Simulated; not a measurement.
# Timings for Ru2N: PBEsol and r²SCAN

The system is a crystal of composition Ru2N. A relaxation of cell and atoms at the r²SCAN level (6 atoms, 4×4×6 k mesh) finished in 2.0 min, on 1 thread of an Intel Xeon at 2.5 GHz (Skylake/Cascade Lake). Every run below took under five minutes.

Starting cell: 6 atoms, space group P4_2/mnm, edges of 4.904, 4.904 and 2.988 Å, angles of 90°, 11.98 Å³ per atom. Relaxation of cell and atoms, computed with an electronic-structure code. Settings: plane waves to 500 eV with PAW; a 4×4×6 k mesh; no spin polarisation. r²SCAN took 2.0 min on 1 thread of an Intel Xeon at 2.5 GHz (Skylake/Cascade Lake). Result: relaxed volume 11.49 Å³/atom, no gap.

Starting cell: 6 atoms, space group P4_2/mnm, edges of 4.862, 4.862 and 2.963 Å, angles of 90°, 11.67 Å³ per atom. Relaxation of cell and atoms, run with an electronic-structure code. Settings: plane waves to 420 eV with PAW; an 8×8×12 k mesh; no spin polarisation. PBEsol took 1.7 min on 1 thread of an Intel Xeon 6975P-C (Granite Rapids). Result: relaxed volume 11.30 Å³/atom, no gap.

The r²SCAN run was launched with `dft run input.yaml --threads 1 --pin off --max-ram 2560MiB --backend cpu --events-out ev --progress --plain --runs-dir out`.

Each time is the wall time of a single run on a shared host, where other jobs can slow it. The program was a development build of December 2026, and later builds may differ in speed. The results hold for the settings shown, and need not be converged.
